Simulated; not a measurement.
# How long does CCSD(T) take for C2H4F2OSi?

C2H4F2OSi (SMILES O=C([SiH3])C(F)F) has 10 atoms, and is taken here as neutral and with spin multiplicity 1. A run at the CCSD(T)/def2-TZVPP level (253 basis functions) needed 4.0 min, on 4 threads of an Arm Neoverse V1. Every run below took under five minutes.

Neighbour distances include: Si–C 1.94 Å, C–F 1.35 Å, C–O 1.20 Å, C–C 1.53 Å. Single points, computed with an electronic-structure code. Hardware for each run: 4 threads of an Arm Neoverse V1.

| Method | Basis | Energy (hartree) | Correlation energy (hartree) | HOMO–LUMO gap (eV) | Dipole (D) | Wall time | Notes |
| --- | --- | --- | --- | --- | --- | --- | --- |
| PBE-D4 | def2-TZVPP (253 functions) | −642.64196 | – | 2.87 | 0.59 | 2.7 s | also forces |
| r²SCAN-D4 | def2-TZVPP (253 functions) | −642.96098 | – | 3.32 | 0.64 | 5.5 s | also forces |
| PBE0-D4 | def2-TZVPP (253 functions) | −642.66925 | – | 5.50 | – | 3.2 s |  |
| ωB97M-V | def2-TZVPP (253 functions) | −643.02858 | – | 10.12 | 0.72 | 12 s | also forces |
| ωB97X-V | def2-TZVPP (253 functions) | −642.99155 | – | 10.30 | – | 8.5 s |  |
| B2PLYP | def2-TZVPP (253 functions) | −642.80840 | – | – | – | 6.5 s | 10 frozen orbitals |
| MP2 | def2-QZVPP (475 functions) | −642.15444 | −1.25768 | – | – | 24 s | 10 frozen orbitals |
| CCSD(T) | def2-TZVPP (253 functions) | −642.10865 | −1.23622 | – | – | 4.0 min | 10 frozen orbitals |

On like hardware and at like settings, r²SCAN-D4/def2-TZVPP took about 2.0 times as long as PBE-D4/def2-TZVPP, and ωB97M-V/def2-TZVPP about 4.4 times. No ratio to PBE-D4/def2-TZVPP is drawn for the other higher levels, since the runs differ in settings.

The CCSD(T)/def2-TZVPP run was launched with `dft run in.yaml --threads 4 --pin off --events-out ev --progress --plain --max-ram 10444MiB`.

Each time is the wall time of a single run on a shared host, where other jobs can slow it. The program was a development build of December 2026, and later builds may differ in speed. Unless noted, its times include a search for a lower state from other starts. Results belong to these settings; their convergence is not shown here.
